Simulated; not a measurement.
# CH2FSSn at 4 levels of theory: results, times and hardware

CH2FSSn (SMILES [F][Sn]1[CH2][S]1) has 6 atoms, and is taken here as neutral and with spin multiplicity 2. A run at the CCSD(T)/def2-SVP level (82 basis functions) finished in 77 s, on 1 thread of an AMD EPYC (Zen 3).

Neighbour distances include: Sn–S 2.62 Å, Sn–F 1.99 Å, Sn–C 2.58 Å, C–S 1.72 Å. Single points, run with an electronic-structure code. Settings: unrestricted; core potential. Each one ran with 1 thread of an AMD EPYC (Zen 3).
- PBE0 (def2-TZVPD, 197 functions; also forces): 41 s; energy −751.46624 hartree, dipole 2.78 D
- MP2 (def2-TZVPP, 182 functions; 11 frozen orbitals): 52 s; energy −750.33089 hartree, correlation energy −0.88940 hartree
- CCSD(T) (def2-SVP, 82 functions; 11 frozen orbitals): 77 s; energy −749.70525 hartree, correlation energy −0.58843 hartree

No ratio to PBE0/def2-TZVPD is drawn for MP2/def2-TZVPP or CCSD(T)/def2-SVP, since the runs differ in settings.

Another geometry was used too. Neighbour distances include: Sn–S 2.54 Å, Sn–F 2.06 Å, Sn–C 2.55 Å, C–S 1.73 Å. Single point, computed with an electronic-structure code. Settings: def2-SVP (82 functions); unrestricted; no search from other starts; core potential. r²SCAN-D4 took 9.9 s on 1 thread of an AMD EPYC (Zen 3). Result: energy −751.40635 hartree.

The CCSD(T)/def2-SVP run was launched with `dft run input.yaml --threads 1 --pin off --max-ram 2610MiB --events-out events.jsonl --progress --plain --runs-dir runs`.

Each time is the wall time of a single run on a shared host, where other jobs can slow it. The times of the program are those of a development build of December 2026. Unless noted, its times include a search for a lower state from other starts. Results belong to these settings; their convergence is not shown here.
